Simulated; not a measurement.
# CHGaGeO: results and run times by method

CHGaGeO (SMILES [Ga][O][C]#[GeH]) has 5 atoms, and is taken here as neutral and with spin multiplicity 3, which need not be its ground state. A run at the r²SCAN-D4/def2-SVP level (97 basis functions) finished in 2.7 s, on 2 threads of an Arm Neoverse V2. Every run below took under a minute.

Neighbour distances: Ga–O 1.81 Å, Ge–C 1.92 Å, C–O 1.29 Å, Ge–H 1.62 Å. Single points, run with an electronic-structure code. Settings: unrestricted. Each run used 2 threads of an Arm Neoverse V2.

| Method | Basis | Energy (hartree) | Wall time | Notes |
| --- | --- | --- | --- | --- |
| r²SCAN-D4 | def2-SVP (97 functions) | −4115.03088 | 2.7 s | no search from other starts |
| HF | STO-3G (47 functions) | −4064.43885 | 15 s |  |

No cost ratio is given, since the runs differ in settings. ⟨S²⟩ of the unrestricted determinant reaches 3.42, against 2.00 for a pure spin state.

The r²SCAN-D4/def2-SVP run was launched with `dft run input.yaml --threads 2 --pin off --max-ram 4350MiB --events-out events.jsonl --progress --plain --runs-dir runs`.

Times are wall-clock times, each measured once on a shared host, where other jobs can slow it. The times of the program are those of a development build of December 2026. Unless noted, its times include a search for a lower state from other starts. Results belong to these settings; their convergence is not shown here.
